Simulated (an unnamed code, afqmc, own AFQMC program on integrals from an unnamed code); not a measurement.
# What PBE cost for BSiH4

BSiH4 has 6 atoms, and is taken here as neutral and with spin multiplicity 2.

Neighbour distances: Si–H 1.53 to 1.65 Å, B–H 1.19 to 1.35 Å. The geometry need not be a minimum. Single points, computed with the unnamed code.

| Method | Basis | Energy (hartree) | Correlation energy (hartree) | Wall time | Hardware | Notes |
| --- | --- | --- | --- | --- | --- | --- |
| PBE | cc-pVDZ (52 functions) | −316.37978 | – | 1.2 s | 1 thread, Intel Xeon 6975P-C (Granite Rapids) | unrestricted |
| revPBE | cc-pVDZ (52 functions) | −316.52142 | – | 1.2 s | 1 thread, Intel Xeon 6975P-C (Granite Rapids) | unrestricted |
| r²SCAN | cc-pVDZ (52 functions) | −316.52981 | – | 2.1 s | 1 thread, Intel Xeon 6975P-C (Granite Rapids) | unrestricted |
| HF | cc-pVDZ (52 functions) | −315.79398 | – | 0.60 s | 1 thread, Intel Xeon 6975P-C (Granite Rapids) | unrestricted |
| B3LYP | cc-pVDZ (52 functions) | −316.61292 | – | 1.1 s | 1 thread, Intel Xeon 6975P-C (Granite Rapids) | unrestricted |
| PBE0 | cc-pVDZ (52 functions) | −316.41401 | – | 1.1 s | 1 thread, Intel Xeon 6975P-C (Granite Rapids) | unrestricted |
| ωB97M-V | cc-pVDZ (52 functions) | −316.52010 | – | 4.7 s | 1 thread, Intel Xeon 6975P-C (Granite Rapids) | unrestricted |
| B2PLYP | cc-pVDZ (52 functions) | −316.41155 | – | 1.6 s | 1 thread, Intel Xeon 6975P-C (Granite Rapids) | 6 frozen orbitals; unrestricted |
| MP2 | 6-31G* (42 functions) | −315.92469 | −0.15566 | 0.54 s | 1 thread, Intel Xeon 6975P-C (Granite Rapids) | no frozen orbitals; restricted open-shell; also forces |
| RPA@PBE | cc-pVDZ (52 functions) | −316.15196 | −0.39263 | 1.5 s | 1 thread, Intel Xeon 6975P-C (Granite Rapids) | 6 frozen orbitals; unrestricted |
| MRCISD+Q(3,3) | cc-pVDZ (52 functions) | −316.01651 | – | 2.4 s | 1 thread, Intel Xeon 6975P-C (Granite Rapids) | frozen core; restricted open-shell |
| CCSD(T) | cc-pVDZ (52 functions) | −316.01694 | −0.22296 | 5.5 s | 1 thread, Intel Xeon 6975P-C (Granite Rapids) | 6 frozen orbitals; unrestricted |
| CCSD(T) | def2-QZVPP (247 functions) | −316.09254 | −0.27250 | 13 s | 1 × NVIDIA H100 + 1 thread, AMD EPYC 7R13 (Zen 3) | 6 frozen orbitals; unrestricted |
| CCSDT(Q) | cc-pVDZ (52 functions) | −316.01895 | −0.22498 | 34 s | 1 thread, Intel Xeon 6975P-C (Granite Rapids) | 6 frozen orbitals; unrestricted |

No ratio to PBE/cc-pVDZ is drawn for the higher levels, because of different hardware or settings or searches for a lower state. CCSDT(Q)/cc-pVDZ lies 2.01 millihartree below CCSD(T)/cc-pVDZ.

The geometry is the same as above. Single point, computed with afqmc (an in-house AFQMC program). Settings: cc-pVTZ (120 functions); unrestricted; 11 correlated electrons; integrals made beforehand; AFQMC/HF (phaseless, with the HF trial state; statistical error 0.92 millihartree). Result: energy −316.08080 hartree.

The AFQMC/HF/cc-pVTZ run was launched with `afqmc ham --method phaseless --trial hf --walkers 700 --populations 10 --least-time 40 --time-step 0.005 --steps-per-block 20 --equilibration-blocks 112 --max-blocks 4000 --target-error 0.001 --factor-cut 1e-05 --start spin_pure --seed 8214 --taylor-order 6`.

Times are wall-clock times, each measured once on a shared host, where other jobs can slow it. Other jobs may have used the GPU too. The times of the unnamed code are those of a development build of December 2026. Unless noted, its times include a search for a lower state from other starts. Results belong to these settings; their convergence is not shown here.
